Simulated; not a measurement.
Timings for Au2Br: PBE, CCSD(T) and more

Au2Br has 3 atoms, and is taken here as neutral and with spin multiplicity 4, which need not be its ground state. A run at the CCSD(T)/def2-SVP level (96 basis functions) took 21 s, on 4 threads of an Arm Neoverse V2, building on an earlier run. Every run below took under a minute.

Neighbour distances: Au–Au 2.68 Å, Au–Br 2.65 Å. Single points, computed with an electronic-structure code. Settings: unrestricted; no search from other starts; core potential; started from an earlier run. Each one ran with 4 threads of an Arm Neoverse V2.

Method      Basis                      Energy (hartree)  Correlation energy (hartree)  Wall time  Notes
BLYP-D4     def2-TZVP (128 functions)  −2845.59751       –                             2.9 s
PBE-D4      def2-TZVP (128 functions)  −2845.29326       –                             2.4 s
r²SCAN-D4   def2-TZVP (128 functions)  −2845.69466       –                             6.0 s
HF          def2-TZVP (128 functions)  −2841.94374       –                             2.6 s
HSE06-D4    def2-TZVP (128 functions)  −2845.27885       –                             4.0 s
r²SCAN0-D4  def2-TZVP (128 functions)  −2845.56055       –                             8.5 s
r²SCANh-D4  def2-TZVP (128 functions)  −2845.64038       –                             8.0 s
MP2         def2-TZVP (128 functions)  −2843.06207       −1.11834                      3.1 s      9 frozen orbitals
RPA@PBE     def2-TZVP (128 functions)  −2843.37528       −1.50038                      4.6 s      9 frozen orbitals
CCSD(T)     def2-SVP (96 functions)    −2842.53394       −0.92338                      21 s       9 frozen orbitals

No ratio to PBE-D4/def2-TZVP is drawn for the higher levels, because of different settings or a start from an earlier run.

The CCSD(T)/def2-SVP run was launched with:
    dft run in.yaml --threads 4 --pin off --events-out ev --progress --plain --max-ram 3916MiB

Times are wall-clock times, each measured once on a shared host, where other jobs can slow it. The program was a development build of December 2026, and later builds may differ in speed. The results hold for the settings shown, and need not be converged.
